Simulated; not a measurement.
# In3P2Cl3 at 4 levels of theory: results, times and hardware

In3P2Cl3 has 8 atoms, and is taken here with a charge of +1 and with spin multiplicity 2. A run at the B2PLYP/def2-TZVP level (335 basis functions) finished in 18 s, on one NVIDIA H100 GPU and 2 threads of an AMD EPYC 7R13 (Zen 3), building on an earlier run. Every run below took under a minute.

Neighbour distances: In–Cl 2.65 to 2.98 Å, In–P 2.88 to 3.01 Å, P–P 1.96 Å. Single points, computed with an electronic-structure code. Settings: unrestricted; no search from other starts; core potential.

| Method | Basis | Energy (hartree) | Wall time | Hardware | Notes |
| --- | --- | --- | --- | --- | --- |
| PBE-D4 | def2-TZVP (335 functions) | −2632.96235 | 13 s | 1 × NVIDIA H100 + 2 threads, AMD EPYC 7R13 (Zen 3) | started from an earlier run |
| r²SCAN-D4 | def2-SVPD (225 functions) | −2633.18781 | 43 s | 2 threads, AMD EPYC 7R13 (Zen 3) | also forces |
| PBE0-D4 | def2-TZVP (335 functions) | −2633.09269 | 14 s | 1 × NVIDIA H100 + 2 threads, AMD EPYC 7R13 (Zen 3) |  |
| B2PLYP | def2-TZVP (335 functions) | −2632.51429 | 18 s | 1 × NVIDIA H100 + 2 threads, AMD EPYC 7R13 (Zen 3) | 37 frozen orbitals; started from an earlier run |

No ratio to PBE-D4/def2-TZVP is drawn for r²SCAN-D4/def2-SVPD, PBE0-D4/def2-TZVP or B2PLYP/def2-TZVP, because of different hardware or settings or a start from an earlier run. ⟨S²⟩ of the unrestricted determinant reaches 0.90, against 0.75 for a pure spin state.

The B2PLYP/def2-TZVP run was launched with `dft run in.yaml --threads 2 --pin off --events-out ev --progress --plain --max-ram 32768MiB --backend cuda --devices 0, --max-vram 18GiB`.

Each time is the wall time of a single run on a shared host, where other jobs can slow it. Other jobs may have used the GPU too. The program was a development build of December 2026, and later builds may differ in speed. Results belong to these settings; their convergence is not shown here.
